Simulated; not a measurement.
# How long does CCSDT(Q) take for CHGaN?

CHGaN has 4 atoms, and is taken here with a charge of +1 and with spin multiplicity 3, which need not be its ground state. A run at the CCSDT(Q)/cc-pVDZ level (60 basis functions) finished in 1.8 min, on 1 thread of an AMD EPYC 7B13 (Zen 3). Every run below took under five minutes.

Neighbour distances: Ga–N 1.78 Å, C–N 1.21 Å, C–H 1.09 Å. Single points, run with an electronic-structure code. Each run used 1 thread of an AMD EPYC 7B13 (Zen 3).

| Method | Basis | Energy (hartree) | Correlation energy (hartree) | Wall time | Notes |
| --- | --- | --- | --- | --- | --- |
| BLYP | cc-pVDZ (60 functions) | −2017.93435 | – | 3.0 s | unrestricted |
| PBE | cc-pVDZ (60 functions) | −2017.47898 | – | 2.4 s | unrestricted |
| r²SCAN | cc-pVDZ (60 functions) | −2017.81818 | – | 5.5 s | unrestricted |
| HF | cc-pVDZ (60 functions) | −2015.77497 | – | 4.1 s | unrestricted |
| B3LYP | cc-pVDZ (60 functions) | −2017.92813 | – | 2.6 s | unrestricted |
| PBE0 | cc-pVDZ (60 functions) | −2017.51722 | – | 2.8 s | unrestricted |
| ωB97M-V | cc-pVDZ (60 functions) | −2017.74266 | – | 11 s | unrestricted |
| B2PLYP | cc-pVDZ (60 functions) | −2017.37903 | – | 4.6 s | 16 frozen orbitals; unrestricted |
| MP2 | cc-pVDZ (60 functions) | −2016.08045 | −0.31576 | 8.0 s | 11 frozen orbitals; restricted open-shell |
| RPA@PBE | cc-pVDZ (60 functions) | −2016.22207 | −0.49056 | 5.5 s | 16 frozen orbitals; unrestricted |
| CCSD(T) | cc-pVDZ (60 functions) | −2016.09830 | −0.32333 | 19 s | 16 frozen orbitals; unrestricted |
| CCSDT | 6-31G (49 functions) | −2015.67757 | −0.22753 | 29 s | 16 frozen orbitals; unrestricted |
| CCSDT(Q) | cc-pVDZ (60 functions) | −2016.10109 | −0.32611 | 1.8 min | 16 frozen orbitals; unrestricted |

No ratio to PBE/cc-pVDZ is drawn for the higher levels, because of different settings or searches for a lower state. CCSDT(Q)/cc-pVDZ lies 2.79 millihartree below CCSD(T)/cc-pVDZ. The T1 diagnostic reaches 0.046, so coupled cluster is less dependable here than usual.

The CCSDT(Q)/cc-pVDZ run was launched with `dft run in.yaml --threads 1 --pin off --events-out ev --progress --plain --max-ram 2393MiB`.

Times are wall-clock times, each measured once on a shared host, where other jobs can slow it. The times of the program are those of a development build of December 2026. Unless noted, its times include a search for a lower state from other starts. Results belong to these settings; their convergence is not shown here.
